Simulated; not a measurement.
# The cost of calculations on GeN2

GeN2 has 3 atoms, and is taken here as neutral and with spin multiplicity 1. A run at the CCSD(T)/def2-QZVPP level (203 basis functions) finished in 35 s, on 1 thread of an Arm Neoverse V2.

Neighbour distances: Ge–N 1.96 Å, N–N 1.12 Å. Single points, run with an electronic-structure code.

| Method | Basis | Energy (hartree) | Correlation energy (hartree) | Wall time | Hardware | Notes |
| --- | --- | --- | --- | --- | --- | --- |
| BLYP | def2-QZVPP (203 functions) | −2186.61493 | – | 31 s | 1 thread, Arm Neoverse V2 | unrestricted |
| PBE | def2-QZVPP (203 functions) | −2186.12783 | – | 31 s | 1 thread, Arm Neoverse V2 | unrestricted |
| B97M-V | def2-QZVPP (203 functions) | −2186.13408 | – | 94 s | 1 thread, Arm Neoverse V2 | unrestricted |
| r²SCAN | def2-QZVPP (203 functions) | −2186.48501 | – | 67 s | 1 thread, Arm Neoverse V2 | unrestricted |
| HF | def2-QZVPP (203 functions) | −2184.32114 | – | 33 s | 1 thread, Arm Neoverse V2 | unrestricted |
| B3LYP | def2-QZVPP (203 functions) | −2186.59990 | – | 26 s | 1 thread, Arm Neoverse V2 | unrestricted |
| PBE0 | def2-QZVPP (203 functions) | −2186.16092 | – | 27 s | 1 thread, Arm Neoverse V2 | unrestricted |
| ωB97M-V | def2-QZVPP (203 functions) | −2186.40541 | – | 79 s | 1 thread, Arm Neoverse V2 | unrestricted |
| B2PLYP | def2-QZVPP (203 functions) | −2186.06968 | – | 34 s | 1 thread, Arm Neoverse V2 | 16 frozen orbitals; unrestricted |
| MP2 | cc-pVDZ (55 functions) | −2184.55198 | −0.38371 | 1.7 s | 1 thread, Arm Neoverse V1 | 16 frozen orbitals |
| RPA@PBE | cc-pVDZ (55 functions) | −2184.74743 | −0.58126 | 15 s | 1 thread, Arm Neoverse V1 | 16 frozen orbitals; unrestricted |
| CCSD(T) | def2-QZVPP (203 functions) | −2184.81198 | −0.53068 | 35 s | 1 thread, Arm Neoverse V2 | 16 frozen orbitals |

No ratio to PBE/def2-QZVPP is drawn for the higher levels, because of different hardware or settings or searches for a lower state. ⟨S²⟩ of the unrestricted determinant reaches 1.07, against 0.00 for a pure spin state.

The CCSD(T)/def2-QZVPP run was launched with `dft run in.yaml --threads 1 --pin off --events-out ev --progress --plain --max-ram 2393MiB`.

Each time is the wall time of a single run on a shared host, where other jobs can slow it. The program was a development build of December 2026, and later builds may differ in speed. Unless noted, its times include a search for a lower state from other starts. Results belong to these settings; their convergence is not shown here.
